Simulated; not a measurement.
The cost of calculations on Sn10H14O

Sn10H14O has 25 atoms, and is taken here with a charge of −1 and with spin multiplicity 2. A run at the PBE0-D4/def2-TZVP level (615 basis functions) finished in 9.0 s, on one NVIDIA H100 GPU and 2 threads of an AMD EPYC 7R13 (Zen 3).

Neighbour distances: Sn–Sn 2.82 to 2.85 Å, Sn–O 1.88 Å, Sn–H 1.74 Å. Single points, run with an electronic-structure code. Settings: def2-TZVP (615 functions); unrestricted; no search from other starts; density fitting; core potential. Hardware for each run: one NVIDIA H100 GPU and 2 threads of an AMD EPYC 7R13 (Zen 3).

Method   Energy (hartree)  Wall time  Notes
PBE-D4   −2226.83308       11 s       started from an earlier run
PBE0-D4  −2226.92372       9.0 s
ωB97X-V  −2226.67707       24 s       started from an earlier run

No ratio to PBE-D4 is drawn for PBE0-D4 or ωB97X-V, because of different settings or a start from an earlier run.

The PBE0-D4 run was launched with:
    dft run in.yaml --threads 2 --pin off --events-out ev --progress --plain --max-ram 32768MiB --backend cuda --devices 0, --max-vram 18GiB

Each time is the wall time of a single run on a host shared with other jobs, which makes it rough. Other jobs may have used the GPU too. The program was a development build of December 2026, and later builds may differ in speed. The results hold for the settings shown, and need not be converged.
